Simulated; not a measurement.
# How long does B3LYP take for B7Ge?

B7Ge has 8 atoms, and is taken here as neutral and with spin multiplicity 2. A run at the B3LYP-D4/def2-TZVP level (265 basis functions) took 24 s, on 4 threads of an Arm Neoverse V2, building on an earlier run.

Neighbour distances: B–Ge 2.18 to 2.45 Å, B–B 1.59 to 1.94 Å. Single points, run with an electronic-structure code. Settings: def2-TZVP (265 functions); unrestricted; no search from other starts; started from an earlier run. Each run used 4 threads of an Arm Neoverse V2.

| Method | Energy (hartree) | Dipole (D) | Wall time | Notes |
| --- | --- | --- | --- | --- |
| PBE-D4 | −2250.19478 | 1.67 | 19 s | also forces |
| r²SCAN-D4 | −2250.64558 | – | 16 s |  |
| B3LYP-D4 | −2250.79375 | – | 24 s |  |
| BHLYP-D4 | −2250.60258 | – | 14 s |  |
| PBE0-D4 | −2250.26170 | – | 13 s |  |

No ratio to PBE-D4 is drawn for the higher levels, since the runs differ in settings. ⟨S²⟩ of the unrestricted determinant reaches 1.29, against 0.75 for a pure spin state.

The B3LYP-D4 run was launched with `dft run in.yaml --threads 4 --pin off --events-out ev --progress --plain --max-ram 4787MiB`.

Each time is the wall time of a single run on a host shared with other jobs, which makes it rough. The times of the program are those of a development build of December 2026. Results belong to these settings; their convergence is not shown here.
